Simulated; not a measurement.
What HF and r²SCAN cost for ZnSiNH2Cl

ZnSiNH2Cl (SMILES N[Si][Zn][Cl]) has 6 atoms, and is taken here as neutral and with spin multiplicity 3, which need not be its ground state. A run at the r²SCAN-D4/def2-SVP level (91 basis functions) finished in 4.2 s, on 2 threads of an Arm Neoverse V2. Every run below took under ten seconds.

Neighbour distances: Zn–Cl 2.30 Å, Zn–Si 2.45 Å, Si–N 1.71 Å, N–H 1.01 Å. Single points, computed with an electronic-structure code. Settings: unrestricted. Each run used 2 threads of an Arm Neoverse V2.

Method     Basis                    Energy (hartree)  Wall time  Notes
r²SCAN-D4  def2-SVP (91 functions)  −2584.39305       4.2 s      no search from other starts
HF         STO-3G (43 functions)    −2552.56320       9.0 s

No ratio is drawn from the two times, since the runs differ in settings. ⟨S²⟩ of the unrestricted determinant reaches 3.21, against 2.00 for a pure spin state.

The r²SCAN-D4/def2-SVP run was launched with:
    dft run input.yaml --threads 2 --pin off --max-ram 4350MiB --events-out events.jsonl --progress --plain --runs-dir runs

Each time is the wall time of a single run on a host shared with other jobs, which makes it rough. The times of the program are those of a development build of December 2026. Unless noted, its times include a search for a lower state from other starts. The results hold for the settings shown, and need not be converged.
